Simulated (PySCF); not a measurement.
Timings for C8H10N2: mPW1PW91 and PBE0

C8H10N2 (SMILES Cc1cnncc1C1CC1) has 20 atoms, and is taken here as neutral and with spin multiplicity 1. An NMR calculation at the PBE0/pcSseg-1 level (220 basis functions) finished in 45 s in PySCF, on 1 thread of an Arm Neoverse V1. Every run below took under a minute.

Neighbour distances: N–N 1.31 Å, C–N 1.33 Å, C–C 1.40 to 1.51 Å, C–H 1.09 to 1.10 Å. NMR calculations, run with PySCF 2.14.0 (with in-house routines). Settings: pcSseg-1 (220 functions); density fitting. Hardware for each run: 1 thread of an Arm Neoverse V1.

Method    Mean C shielding (ppm)  Mean H shielding (ppm)  HOMO–LUMO gap (eV)  Wall time  Notes
PBE0      103.9                   28.14                   5.56                45 s       continuum solvent, chloroform; also field gradients
mPW1PW91  104.3                   28.32                   5.33                42 s

No ratio is drawn from the two times, since the runs differ in settings.

Times are wall-clock times, each measured once on a shared host, where other jobs can slow it. Results belong to these settings; their convergence is not shown here.
